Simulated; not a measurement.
# The cost of calculations on Cu2S

Cu2S has 3 atoms, and is taken here as neutral and with spin multiplicity 1. A run at the CCSD(T)/def2-TZVPD level (142 basis functions) needed 4.6 s, on 4 threads of an Arm Neoverse V1, building on an earlier run.

Neighbour distances: Cu–Cu 2.65 Å, Cu–S 2.12 Å. Single points, computed with an electronic-structure code. Settings: no search from other starts. Each one ran with 4 threads of an Arm Neoverse V1.

| Method | Basis | Energy (hartree) | Correlation energy (hartree) | HOMO–LUMO gap (eV) | Wall time | Notes |
| --- | --- | --- | --- | --- | --- | --- |
| PBE-D4 | def2-TZVP (127 functions) | −3678.65513 | – | 1.32 | 1.0 s | started from an earlier run |
| revPBE-D4 | def2-TZVP (127 functions) | −3679.04276 | – | 1.35 | 1.1 s | started from an earlier run |
| r²SCAN-D4 | def2-TZVP (127 functions) | −3679.24574 | – | 1.65 | 3.2 s | started from an earlier run |
| HF | STO-3G (45 functions) | −3633.88162 | – | 7.16 | 1.3 s |  |
| CAM-B3LYP-D4 | def2-TZVP (127 functions) | −3679.50967 | – | 5.35 | 2.1 s | started from an earlier run |
| HSE06-D4 | def2-TZVP (127 functions) | −3678.65719 | – | 2.51 | 1.9 s | started from an earlier run |
| r²SCAN0-D4 | def2-TZVP (127 functions) | −3679.12893 | – | 3.49 | 3.5 s | started from an earlier run |
| PBE-QIDH | def2-TZVP (127 functions) | −3678.00946 | – | – | 3.0 s | 23 frozen orbitals; started from an earlier run |
| MP2 | def2-TZVP (127 functions) | −3676.48011 | −1.04214 | – | 1.3 s | 23 frozen orbitals; started from an earlier run |
| RPA@PBE | def2-TZVP (127 functions) | −3676.66999 | −1.34245 | – | 2.2 s | 23 frozen orbitals; started from an earlier run |
| CCSD(T) | def2-TZVPD (142 functions) | −3676.41965 | −0.97783 | – | 4.6 s | 23 frozen orbitals; started from an earlier run |

No ratio to PBE-D4/def2-TZVP is drawn for the higher levels, because of different settings or a start from an earlier run.

The CCSD(T)/def2-TZVPD run was launched with `dft run in.yaml --threads 4 --pin off --events-out ev --progress --plain --max-ram 3916MiB`.

Each time is the wall time of a single run on a host shared with other jobs, which makes it rough. The times of the program are those of a development build of December 2026. The results hold for the settings shown, and need not be converged.
